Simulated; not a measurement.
# How long does HSE06 take for TeO3?

The system is a crystal of composition TeO3. A run at the HSE06 level (16 atoms, 4×4×2 k mesh) needed 2.2 min, on one NVIDIA H100 GPU and 2 threads of an AMD EPYC 7R13 (Zen 3). Every run below took under five minutes.

Cell: 16 atoms, space group Pnna, edges of 5.140, 4.817 and 8.363 Å, angles of 90°, 12.94 Å³ per atom. Single points with forces, stress and bands on a path, computed with an electronic-structure code. Settings: no spin polarisation. Each one ran with one NVIDIA H100 GPU and 2 threads of an AMD EPYC 7R13 (Zen 3).
- PBE (plane waves to 420 eV with PAW; 6×6×4 mesh; also fields on a grid): 28 s; gap 1.68 eV, pressure 8.2 GPa, largest force 0.649 eV/Å
- r²SCAN (plane waves to 500 eV with PAW; 6×6×4 mesh): 13 s; gap 2.20 eV, pressure 0.0 GPa, largest force 0.001 eV/Å
- HSE06 (plane waves to 420 eV with PAW; 4×4×2 mesh): 2.2 min; gap 3.31 eV, pressure −2.5 GPa, largest force 0.433 eV/Å
- PBE0 (plane waves to 420 eV with PAW; 4×4×2 mesh; also fields on a grid): 80 s; gap 4.05 eV, pressure −2.6 GPa, largest force 0.439 eV/Å

No ratio to PBE is drawn for r²SCAN, HSE06 or PBE0, since the runs differ in settings.

Starting cell: 16 atoms, space group Pnna, edges of 5.226, 4.954 and 8.467 Å, angles of 90°, 13.70 Å³ per atom. Relaxation of cell and atoms, computed with an electronic-structure code. Settings: plane waves to 500 eV with PAW; a 4×6×4 k mesh; no spin polarisation. r²SCAN took 67 s on one NVIDIA H100 GPU and 2 threads of an AMD EPYC 7R13 (Zen 3). Result: relaxed volume 12.94 Å³/atom, gap 2.20 eV.

Times are wall-clock times, each measured once on a shared host, where other jobs can slow it. Other jobs may have used the GPU too. The program was a development build of December 2026, and later builds may differ in speed. Gaps are read on the k mesh, which can miss the band edges. Results belong to these settings; their convergence is not shown here.
